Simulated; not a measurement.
# How long does r²SCAN take for GaNH3OCl?

GaNH3OCl has 7 atoms, and is taken here as neutral and with spin multiplicity 1. A run at the r²SCAN-D4/def2-SVP level (93 basis functions) needed 1.1 s, on 2 threads of an Intel Xeon Platinum 8488C (Sapphire Rapids). Every run below took under ten seconds.

Neighbour distances: Ga–Cl 2.26 Å, N–O 1.44 Å, O–H 0.98 Å, N–H 1.02 Å. No bond of normal length joins GaCl and NH3O, which come within 2.27 Å. Single points, computed with an electronic-structure code. Each run used 2 threads of an Intel Xeon Platinum 8488C (Sapphire Rapids).

| Method | Basis | Energy (hartree) | Wall time | Notes |
| --- | --- | --- | --- | --- |
| r²SCAN-D4 | def2-SVP (93 functions) | −2516.24918 | 1.1 s | no search from other starts |
| HF | STO-3G (40 functions) | −2484.74993 | 0.52 s |  |

No cost ratio is given, since the runs differ in settings.

The r²SCAN-D4/def2-SVP run was launched with `dft run input.yaml --threads 2 --pin off --max-ram 4350MiB --events-out events.jsonl --progress --plain --runs-dir runs`.

Times are wall-clock times, each measured once on a shared host, where other jobs can slow it. The program was a development build of December 2026, and later builds may differ in speed. Unless noted, its times include a search for a lower state from other starts. The results hold for the settings shown, and need not be converged.
